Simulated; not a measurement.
# AlSiHSO2: results and run times by method

AlSiHSO2 has 6 atoms, and is taken here as neutral and with spin multiplicity 1. A run at the CCSD(T)/def2-SVP level (87 basis functions) needed 15 s, on 1 thread of an AMD EPYC (Zen 3).

Neighbour distances include: Si–S 2.15 Å, Al–S 2.21 Å, Al–Si 2.58 Å, Si–O 1.52 to 1.65 Å. Single points, computed with an electronic-structure code. Hardware for each run: 1 thread of an AMD EPYC (Zen 3).

| Method | Basis | Energy (hartree) | Correlation energy (hartree) | Wall time | Notes |
| --- | --- | --- | --- | --- | --- |
| MP2 | def2-TZVPP (202 functions) | −1079.77988 | −0.81817 | 19 s | 17 frozen orbitals |
| CCSD(T) | def2-SVP (87 functions) | −1079.10270 | −0.67953 | 15 s | 17 frozen orbitals |

No cost ratio is given, since the runs differ in settings.

Another geometry was used too. Neighbour distances include: Si–S 2.17 Å, Al–S 2.23 Å, Al–Si 2.59 Å, Si–O 1.50 to 1.63 Å. Single point, run with an electronic-structure code. Settings: def2-SVP (87 functions); no search from other starts. r²SCAN-D4 took 8.4 s on 1 thread of an AMD EPYC (Zen 3). Result: energy −1080.76196 hartree.

The CCSD(T)/def2-SVP run was launched with `dft run input.yaml --threads 1 --pin off --max-ram 2610MiB --events-out events.jsonl --progress --plain --runs-dir runs`.

Each time is the wall time of a single run on a shared host, where other jobs can slow it. The program was a development build of December 2026, and later builds may differ in speed. Unless noted, its times include a search for a lower state from other starts. The results hold for the settings shown, and need not be converged.
